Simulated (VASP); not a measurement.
# VGa2N2: results and run times by method

The system is a crystal of composition VGa2N2. A run at the r²SCAN level (5 atoms, 12×12×4 k mesh) needed 10 min in VASP, with 1 MPI rank on an AMD EPYC (Zen 5).

Cell: 5 atoms, space group P4/mmm, edges of 2.626, 2.626 and 9.078 Å, angles of 90°, 12.52 Å³ per atom. Single points with forces and stress, run with VASP 6.6.1. Settings: a 12×12×4 k mesh. Hardware for each run: 1 MPI rank on an AMD EPYC (Zen 5).

| Method | Basis | Gap (eV) | Pressure (GPa) | Largest force (eV/Å) | Wall time | Notes |
| --- | --- | --- | --- | --- | --- | --- |
| PBE | PAW (Ga_d, N, V_sv), 600 eV | none | 0.1 | 0.017 | 6.6 min | spin-polarised; also populations |
| r²SCAN | PAW (Ga_d, N, V_sv), 660 eV | none | −3.5 | 0.204 | 10 min | no spin polarisation |

No cost ratio is given, since the runs differ in settings. The time of r²SCAN includes a first step with PBE, which took 2.8 min.

Each step of the r²SCAN run was launched with `mpirun -np 1 vasp_std > vasp.out`.

Times are wall-clock times, each measured once on a shared host, where other jobs can slow it. The results hold for the settings shown, and need not be converged.
